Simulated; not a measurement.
# C4H6BClGe at 2 levels of theory: results, times and hardware

C4H6BClGe (SMILES ClC1=[C]([GeH3])BC=C1) has 13 atoms, and is taken here as neutral and with spin multiplicity 1. A run at the r²SCAN-D4/def2-SVP level (150 basis functions) took 6.9 s, on 2 threads of an Intel Xeon at 2.5 GHz (Skylake/Cascade Lake). Every run below took under ten seconds.

Neighbour distances include: Ge–C 1.94 Å, C–Cl 1.70 Å, C–C 1.33 to 1.48 Å, B–C 1.56 to 1.59 Å. Single points, computed with an electronic-structure code. Each one ran with 2 threads of an Intel Xeon at 2.5 GHz (Skylake/Cascade Lake).

| Method | Basis | Energy (hartree) | HOMO–LUMO gap (eV) | Wall time | Notes |
| --- | --- | --- | --- | --- | --- |
| r²SCAN-D4 | def2-SVP (150 functions) | −2717.33464 | 1.91 | 6.9 s | no search from other starts |
| HF | STO-3G (58 functions) | −2683.77243 | – | 1.4 s |  |

No ratio is drawn from the two times, since the runs differ in settings.

The r²SCAN-D4/def2-SVP run was launched with `dft run input.yaml --threads 2 --pin off --max-ram 5220MiB --events-out events.jsonl --progress --plain --runs-dir runs`.

Each time is the wall time of a single run on a host shared with other jobs, which makes it rough. The program was a development build of December 2026, and later builds may differ in speed. Unless noted, its times include a search for a lower state from other starts. The results hold for the settings shown, and need not be converged.
